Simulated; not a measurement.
# Timings for GaSiH7O4: r²SCAN and PBE0

GaSiH7O4 (SMILES O[SiH](O)[O][GaH2-][OH2+]) has 13 atoms, and is taken here as neutral and with spin multiplicity 3, which need not be its ground state. A run at the PBE0/def2-SVPD level (210 basis functions) finished in 21 s, on 2 threads of an Intel Xeon 6975P-C (Granite Rapids).

Neighbour distances include: Ga–O 1.86 to 2.08 Å, Si–O 1.61 to 1.70 Å, Ga–H 1.57 Å, Si–H 1.48 Å. Single point, run with an electronic-structure code. Settings: def2-SVPD (210 functions); unrestricted. PBE0 took 21 s on 2 threads of an Intel Xeon 6975P-C (Granite Rapids). Result: energy −2518.17768 hartree.

Another geometry was used too. Neighbour distances include: Ga–O 1.80 to 2.09 Å, Si–O 1.60 to 1.66 Å, Ga–H 1.54 Å, Si–H 1.45 Å. Single point, run with an electronic-structure code. Settings: def2-SVP (141 functions); unrestricted; no search from other starts. r²SCAN-D4 took 3.6 s on 2 threads of an Intel Xeon 6975P-C (Granite Rapids). Result: energy −2518.65717 hartree.

The PBE0/def2-SVPD run was launched with `dft run input.yaml --threads 2 --pin off --max-ram 6090MiB --events-out events.jsonl --progress --plain --runs-dir runs`.

Each time is the wall time of a single run on a shared host, where other jobs can slow it. The program was a development build of December 2026, and later builds may differ in speed. Unless noted, its times include a search for a lower state from other starts. Results belong to these settings; their convergence is not shown here.
